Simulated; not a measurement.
How long does PBE0 take for B6P4F6?

B6P4F6 has 16 atoms, and is taken here as neutral and with spin multiplicity 3, which need not be its ground state. A run at the PBE0-D4/def2-SVP level (240 basis functions) needed 45 s, on 4 threads of an AMD EPYC 7B13 (Zen 3). Every run below took under a minute.

Neighbour distances: B–P 1.93 to 1.97 Å, B–F 1.34 Å. Single points, run with an electronic-structure code. Settings: def2-SVP (240 functions); unrestricted; no search from other starts. Each one ran with 4 threads of an AMD EPYC 7B13 (Zen 3).

Method   Energy (hartree)  Wall time  Notes
PBE-D4   −2111.52941       14 s       started from an earlier run
PBE0-D4  −2111.63553       45 s

No ratio is drawn from the two times, since the runs differ in settings.

The PBE0-D4 run was launched with:
    dft run in.yaml --threads 4 --pin off --events-out ev --progress --plain --max-ram 6963MiB

Times are wall-clock times, each measured once on a shared host, where other jobs can slow it. The times of the program are those of a development build of December 2026. Results belong to these settings; their convergence is not shown here.
